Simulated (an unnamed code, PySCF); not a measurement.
CH8N2Si: results and run times by method

CH8N2Si has 12 atoms, and is taken here with a charge of +1 and with spin multiplicity 2. A run at the ωB97/6-31++G** level (124 basis functions) finished in 16 s in the unnamed code, on 4 threads of an Arm Neoverse V2.

Neighbour distances include: Si–N 1.71 to 1.72 Å, Si–C 1.87 Å, Si–H 1.50 Å, N–H 1.01 Å. Single points with forces, run with the unnamed code. Settings: unrestricted. Hardware for each run: 4 threads of an Arm Neoverse V2.

Method              Basis                      Energy (hartree)  Wall time  Notes
revPBE0-D3(BJ)-ATM  6-31G (56 functions)       −441.44776        0.85 s     no search from other starts
ωB97                6-31++G** (124 functions)  −441.60001        16 s

No cost ratio is given, since the runs differ in settings.

Neighbour distances include: Si–N 1.71 to 1.72 Å, Si–C 1.87 Å, Si–H 1.50 Å, N–H 1.01 Å. Single point, run with PySCF 2.14.0. Settings: aug-pc-1 (168 functions); unrestricted. r²SCAN result: energy −441.52567 hartree.

The ωB97/6-31++G** run was launched with:
    dft run in.yaml --threads 4 --pin off --events-out ev --progress --plain --max-ram 10444MiB

Each time is the wall time of a single run on a shared host, where other jobs can slow it. The unnamed code was a development build of December 2026, and later builds may differ in speed. Unless noted, its times include a search for a lower state from other starts. The results hold for the settings shown, and need not be converged.
